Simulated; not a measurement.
# How long does HSE06 take for InBi?

The system is a crystal of composition InBi. A run at the HSE06 level (4 atoms, 6×6×2 k mesh) finished in 7.2 min, on 4 threads of an Intel Xeon at 2.5 GHz (Skylake/Cascade Lake). Every run below took under ten minutes.

Cell: 4 atoms, space group P6_3mc, edges of 4.773, 4.773 and 7.825 Å, angles of 90°, 90° and 120°, 38.61 Å³ per atom. Single points with forces and stress, run with an electronic-structure code. Settings: no spin polarisation.

| Method | Basis | k mesh | Gap (eV) | Pressure (GPa) | Largest force (eV/Å) | Wall time | Hardware | Notes |
| --- | --- | --- | --- | --- | --- | --- | --- | --- |
| PBE | PAW, 420 eV | 6×6×4 | none | 1.4 | 0.038 | 10 s | 4 threads, Intel Xeon at 2.5 GHz (Skylake/Cascade Lake) | also bands on a path and fields on a grid |
| r²SCAN | PAW, 500 eV | 6×6×4 | none | 0.0 | 0.000 | 18 s | 4 threads, Intel Xeon at 2.5 GHz (Skylake/Cascade Lake) | also bands on a path |
| HSE06 | PAW, 420 eV | 6×6×2 | none | −0.2 | 0.037 | 7.2 min | 4 threads, Intel Xeon at 2.5 GHz (Skylake/Cascade Lake) | also bands on a path |
| PBE0 | PAW, 420 eV | 6×6×2 | none | −0.3 | 0.042 | 3.7 min | 2 threads, Arm Neoverse V1 |  |

No ratio to PBE is drawn for r²SCAN, HSE06 or PBE0, since the runs differ in hardware or settings.

The starting cell is the same as above. Relaxation of cell and atoms, run with an electronic-structure code. Settings: plane waves to 420 eV with PAW; a 6×6×2 k mesh; no spin polarisation. HSE06 took 6.4 min on 2 threads of an Arm Neoverse V1. Result: relaxed volume 38.41 Å³/atom, no gap.

Starting cell: 4 atoms, space group P6_3mc, edges of 4.853, 4.853 and 7.891 Å, angles of 90°, 90° and 120°, 40.24 Å³ per atom. Relaxations of cell and atoms, run with an electronic-structure code. Settings: a 6×6×4 k mesh; no spin polarisation. Each run used 2 threads of an Arm Neoverse V1.

| Method | Basis | Relaxed volume (Å³/atom) | Gap (eV) | Wall time |
| --- | --- | --- | --- | --- |
| LDA | PAW, 420 eV | 36.68 | none | 25 s |
| r²SCAN | PAW, 500 eV | 38.61 | 0.10 | 59 s |

No ratio is drawn from the two times, since the runs differ in settings.

The HSE06 (single point) run was launched with `dft run input.yaml --threads 4 --pin off --max-ram 4608MiB --backend cpu --events-out ev --progress --plain --runs-dir out`.

Each time is the wall time of a single run on a host shared with other jobs, which makes it rough. The program was a development build of December 2026, and later builds may differ in speed. Gaps are read on the k mesh, which can miss the band edges. Results belong to these settings; their convergence is not shown here.
